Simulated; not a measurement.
# The cost of calculations on In32CO47

The system is a supercell of composition In32CO47 with a charge of −1 per cell. A run at the HSE06 level (80 atoms, 1×1×1 shifted k mesh) took 50 s, on one NVIDIA GB200 GPU and 8 threads of an Arm Neoverse V2. Every run below took under a minute.

Cell: 80 atoms, edges of 10.161 Å, angles of 90°, 13.12 Å³ per atom. Single point with forces, populations and analysis of states, computed with an electronic-structure code. Settings: plane waves to 420 eV with PAW; a 1×1×1 shifted k mesh; spin-polarised; symmetry off. HSE06 took 50 s on one NVIDIA GB200 GPU and 8 threads of an Arm Neoverse V2. Result: gap 1.81 eV, largest force 0.202 eV/Å, net moment 1.00 μB.

Starting cell: 80 atoms, edges of 10.161 Å, angles of 90°, 13.12 Å³ per atom. Its atoms' positions may differ from those above. Relaxation of the atoms, run with an electronic-structure code. Further output: populations. Settings: plane waves to 420 eV with PAW; a 1×1×1 shifted k mesh; spin-polarised; symmetry off. PBEsol took 6.7 s on one NVIDIA GB200 GPU and 8 threads of an Arm Neoverse V2. Result: gap 0.56 eV, net moment 1.00 μB.

The HSE06 run was launched with `dft run in.yaml --threads 8 --pin off --max-ram 118750MiB --runs-dir r --events-out ev --progress --plain --backend cuda --devices 0, --max-vram 170GiB`.

Times are wall-clock times, each measured once on a host shared with other jobs, which makes it rough. Other jobs may have used the GPU too. The times of the program are those of a development build of December 2026. With spin, its times can include a search for a lower state. Gaps lie between the cell's highest filled and lowest empty level on the k mesh. The results hold for the settings shown, and need not be converged.
